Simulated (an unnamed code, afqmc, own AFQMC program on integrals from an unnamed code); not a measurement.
# Timings for C2H6ClO2Ti: PBE, MP2 and more

C2H6ClO2Ti has 12 atoms, and is taken here as neutral and with spin multiplicity 4, which need not be its ground state. A run at the MP2/def2-QZVPP level (571 basis functions) finished in 42 s in the unnamed code, on one NVIDIA H100 GPU and 1 thread of an AMD EPYC 7R13 (Zen 3).

Neighbour distances: Ti–Cl 2.26 Å, Ti–O 1.91 to 2.02 Å, C–O 1.36 to 1.37 Å, C–H 1.11 Å. Single points, computed with the unnamed code. Settings: unrestricted. Hardware for each run: one NVIDIA H100 GPU and 1 thread of an AMD EPYC 7R13 (Zen 3).

| Method | Basis | Energy (hartree) | Correlation energy (hartree) | Wall time | Notes |
| --- | --- | --- | --- | --- | --- |
| PBE | def2-TZVP (242 functions) | −1539.39117 | – | 9.0 s |  |
| r²SCAN | def2-TZVP (242 functions) | −1539.88966 | – | 19 s |  |
| B3LYP | def2-TZVP (242 functions) | −1540.10699 | – | 16 s |  |
| PBE0 | def2-TZVP (242 functions) | −1539.45128 | – | 24 s |  |
| ωB97M-V | def2-TZVP (242 functions) | −1539.88133 | – | 50 s |  |
| B2PLYP | def2-TZVP (242 functions) | −1539.49806 | – | 27 s | 18 frozen orbitals |
| MP2 | def2-TZVPP (314 functions) | −1538.10998 | −1.05273 | 29 s | 18 frozen orbitals |
| MP2 | def2-QZVPP (571 functions) | −1538.23287 | −1.13638 | 42 s | 18 frozen orbitals |

No ratio to PBE/def2-TZVP is drawn for the higher levels, because of different settings or searches for a lower state.

The geometry is the same as above. Single point, run with afqmc (an in-house AFQMC program). Settings: def2-SVP (135 functions); unrestricted; 37 correlated electrons; integrals made beforehand. AFQMC/HF (phaseless, with the HF trial state; statistical error 1.60 millihartree) result: energy −1537.44266 hartree.

The MP2/def2-QZVPP run was launched with `dft run in.yaml --threads 1 --pin off --events-out ev --progress --plain --max-ram 16896MiB --backend cuda --devices 0, --max-vram 18GiB`.

Times are wall-clock times, each measured once on a host shared with other jobs, which makes it rough. Other jobs may have used the GPU too. The times of the unnamed code are those of a development build of December 2026. Unless noted, its times include a search for a lower state from other starts. The results hold for the settings shown, and need not be converged.
